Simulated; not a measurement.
# What PBE and CCSDT(Q) cost for GeSiH4

GeSiH4 has 6 atoms, and is taken here as neutral and with spin multiplicity 3, which need not be its ground state. A run at the CCSDT(Q)/cc-pVDZ level (65 basis functions) took 21 s, on 1 thread of an AMD EPYC 9R05.

Neighbour distances: Ge–H 1.53 to 1.79 Å, Si–H 1.63 Å. The geometry need not be a minimum. Single points, run with an electronic-structure code. Settings: cc-pVDZ (65 functions). Each run used 1 thread of an AMD EPYC 9R05.

| Method | Energy (hartree) | Correlation energy (hartree) | Dipole (D) | Wall time | Notes |
| --- | --- | --- | --- | --- | --- |
| PBE | −2368.24472 | – | – | 2.7 s | unrestricted |
| r²SCAN | −2368.67683 | – | 3.47 | 7.0 s | unrestricted; also forces |
| HF | −2366.46933 | – | – | 1.1 s | unrestricted |
| B3LYP | −2368.78807 | – | – | 4.4 s | unrestricted |
| CAM-B3LYP | −2368.83243 | – | – | 1.9 s | unrestricted |
| PBE0 | −2368.33045 | – | 3.49 | 3.1 s | unrestricted; also forces |
| B2PLYP | −2368.16177 | – | – | 1.6 s | 19 frozen orbitals; unrestricted |
| MP2 | −2366.65886 | −0.18952 | – | 1.8 s | 14 frozen orbitals; unrestricted |
| RPA@PBE | −2366.80806 | −0.37152 | – | 3.8 s | 19 frozen orbitals; unrestricted |
| MRCISD+Q(4,4) | −2366.69165 | – | – | 2.9 s | frozen core; restricted open-shell |
| CCSD | −2366.68569 | −0.21636 | – | 3.2 s | 19 frozen orbitals; unrestricted |
| CCSD(T) | −2366.69112 | −0.22179 | – | 3.2 s | 19 frozen orbitals; unrestricted |
| CCSDT(Q) | −2366.69271 | −0.22337 | – | 21 s | 19 frozen orbitals; unrestricted |

No ratio to PBE is drawn for the higher levels, because of different settings or searches for a lower state. CCSDT(Q) lies 1.59 millihartree below CCSD(T).

The CCSDT(Q) run was launched with `dft run in.yaml --threads 1 --pin off --events-out ev --progress --plain --max-ram 2393MiB`.

Each time is the wall time of a single run on a shared host, where other jobs can slow it. The program was a development build of December 2026, and later builds may differ in speed. Unless noted, its times include a search for a lower state from other starts. The results hold for the settings shown, and need not be converged.
